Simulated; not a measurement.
# CHBFOZn: results and run times by method

CHBFOZn has 6 atoms, and is taken here as neutral and with spin multiplicity 2. A run at the CCSD(T)/def2-SVP level (92 basis functions) needed 22 s, on 2 threads of an Intel Xeon 6975P-C (Granite Rapids). Every run below took under a minute.

Neighbour distances include: Zn–B 2.25 Å, C–O 1.16 Å, B–F 1.37 Å, B–C 1.51 Å. Single points, run with an electronic-structure code. Settings: unrestricted. Each one ran with 2 threads of an Intel Xeon 6975P-C (Granite Rapids).
- PBE0 (def2-TZVPD, 214 functions; also forces): 7.8 s; energy −2017.61969 hartree, dipole 1.46 D
- MP2 (def2-TZVPP, 202 functions; 9 frozen orbitals): 6.6 s; energy −2016.88212 hartree, correlation energy −1.54193 hartree
- CCSD(T) (def2-SVP, 92 functions; 9 frozen orbitals): 22 s; energy −2015.75692 hartree, correlation energy −0.95319 hartree

No ratio to PBE0/def2-TZVPD is drawn for MP2/def2-TZVPP or CCSD(T)/def2-SVP, since the runs differ in settings.

The CCSD(T)/def2-SVP run was launched with `dft run input.yaml --threads 2 --pin off --max-ram 4350MiB --events-out events.jsonl --progress --plain --runs-dir runs`.

Times are wall-clock times, each measured once on a shared host, where other jobs can slow it. The times of the program are those of a development build of December 2026. Unless noted, its times include a search for a lower state from other starts. The results hold for the settings shown, and need not be converged.
